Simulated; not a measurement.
# How long does B3LYP take for Y16HO23?

The system is a supercell of composition Y16HO23. A run at the B3LYP level (40 atoms, 1×1×1 shifted k mesh) took 3.1 min, on 8 threads of an Arm Neoverse V1, building on an earlier run. Every run below took under five minutes.

Cell: 40 atoms, edges of 9.229 Å, angles of 109.5°, 15.13 Å³ per atom. Single points with forces, computed with an electronic-structure code. Settings: plane waves to 420 eV with PAW (an earlier set); a 1×1×1 shifted k mesh; spin-polarised; total moment held. Each run used 8 threads of an Arm Neoverse V1.

| Method | Gap (eV) | Largest force (eV/Å) | Net moment (μB) | Wall time | Notes |
| --- | --- | --- | --- | --- | --- |
| PBE | 0.37 | 1.388 | 1.00 | 11 s |  |
| B3LYP | 1.35 | 1.491 | 1.00 | 3.1 min | started from an earlier run |

No cost ratio is given, since the runs differ in settings. The gap is 0.98 eV wider with B3LYP than with PBE. At one k point in this cell, the results of B3LYP may be off. The forces show that the atoms are well away from equilibrium.

The B3LYP run was launched with `dft run input.yaml --threads 8 --pin off --max-ram 18841MiB --backend cpu --events-out ev --progress --plain --runs-dir out`.

Each time is the wall time of a single run on a shared host, where other jobs can slow it. The times of the program are those of a development build of December 2026. With spin, its times can include a search for a lower state. Gaps lie between the cell's highest filled and lowest empty level on the k mesh. The 1×1×1 mesh is coarse, and a denser one would cost more. Results belong to these settings; their convergence is not shown here.
